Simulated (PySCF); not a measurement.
# HfH5O at 2 levels of theory: results, times and hardware

HfH5O has 7 atoms, and is taken here with a charge of +1 and with spin multiplicity 1. A run at the ωB97X level (71 basis functions) finished in 3.9 s in PySCF, on 2 threads of an Intel Xeon Platinum 8488C (Sapphire Rapids), building on an earlier run. Every run below took under ten seconds.

Neighbour distances: Hf–O 2.19 Å, Hf–H 1.80 to 1.81 Å, O–H 0.98 Å. Single points with forces, computed with PySCF 2.14.0. Settings: Hf def2-SVP with ECP60, H def2-SVP, O def2-SVP (71 functions); density fitting; started from an earlier run. Each one ran with 2 threads of an Intel Xeon Platinum 8488C (Sapphire Rapids).
- PBE: 3.8 s; energy −125.79383 hartree, HOMO–LUMO gap 3.68 eV
- ωB97X: 3.9 s; energy −125.86035 hartree, HOMO–LUMO gap 10.74 eV

No ratio is drawn from the two times, because of a start from an earlier run.

The ωB97X run was launched with `OMP_NUM_THREADS=2 python run.py`.

Each time is the wall time of a single run on a shared host, where other jobs can slow it. Results belong to these settings; their convergence is not shown here.
